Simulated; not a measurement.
# Timings for C2HFS: PBE, CCSD(T) and more

C2HFS has 5 atoms, and is taken here with a charge of +1 and with spin multiplicity 2. A run at the CCSD(T)/def2-TZVPP level (149 basis functions) finished in 61 s, on 2 threads of an Arm Neoverse V2. Every run below took under five minutes.

Neighbour distances: C–S 1.68 Å, C–F 1.27 Å, C–C 1.20 Å, S–H 1.35 Å. Single points, run with an electronic-structure code. Settings: unrestricted. Each one ran with 2 threads of an Arm Neoverse V2.

| Method | Basis | Energy (hartree) | Correlation energy (hartree) | Wall time | Notes |
| --- | --- | --- | --- | --- | --- |
| PBE-D4 | def2-TZVPP (149 functions) | −574.13875 | – | 2.5 s |  |
| r²SCAN-D4 | def2-TZVPP (149 functions) | −574.37538 | – | 5.5 s |  |
| B3LYP-D4 | def2-TZVPP (149 functions) | −574.50882 | – | 2.7 s |  |
| PBE0-D4 | def2-TZVPP (149 functions) | −574.16028 | – | 2.7 s |  |
| ωB97M-V | def2-TZVPP (149 functions) | −574.41228 | – | 8.5 s |  |
| B2PLYP | def2-TZVPP (149 functions) | −574.24027 | – | 4.3 s | 8 frozen orbitals |
| MP2 | def2-QZVPP (271 functions) | −573.69766 | −0.72943 | 18 s | 8 frozen orbitals |
| CCSD(T) | def2-TZVPP (149 functions) | −573.68685 | −0.73700 | 61 s | 8 frozen orbitals |

No ratio to PBE-D4/def2-TZVPP is drawn for the higher levels, because of different settings or searches for a lower state.

The CCSD(T)/def2-TZVPP run was launched with `dft run in.yaml --threads 2 --pin off --events-out ev --progress --plain --max-ram 4352MiB`.

Each time is the wall time of a single run on a shared host, where other jobs can slow it. The program was a development build of December 2026, and later builds may differ in speed. Unless noted, its times include a search for a lower state from other starts. Results belong to these settings; their convergence is not shown here.
